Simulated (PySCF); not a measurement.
# Timings for C6H3F3O2: CAM-B3LYP and PBE0

C6H3F3O2 (SMILES C=C(F)C1=CC(F)(F)C(=O)O1) has 14 atoms, and is taken here as neutral and with spin multiplicity 1. An NMR calculation at the PBE0/pcSseg-1 level (202 basis functions) finished in 81 s in PySCF, on 1 thread of an Intel Xeon at 2.5 GHz.

Neighbour distances: C–F 1.33 to 1.35 Å, C–O 1.18 to 1.38 Å, C–C 1.33 to 1.55 Å, C–H 1.09 Å. TDDFT calculation with polarisability, computed with PySCF 2.14.0 (with in-house routines). Settings: def2-SVPD (259 functions); density fitting; continuum solvent, chloroform. CAM-B3LYP (6 singlets) took 1.9 min on 1 thread of an Intel Xeon at 2.5 GHz. Result: lowest singlet excitation 4.80 eV, HOMO–LUMO gap 7.65 eV.

The geometry is the same as above. NMR calculation, computed with PySCF 2.14.0 (with in-house routines). Settings: pcSseg-1 (202 functions); density fitting; continuum solvent, methanol. PBE0 took 81 s on 1 thread of an Intel Xeon at 2.5 GHz. Result: mean C shielding 47.5 ppm, mean H shielding 25.14 ppm, HOMO–LUMO gap 5.28 eV.

Times are wall-clock times, each measured once on a host shared with other jobs, which makes it rough. Results belong to these settings; their convergence is not shown here.
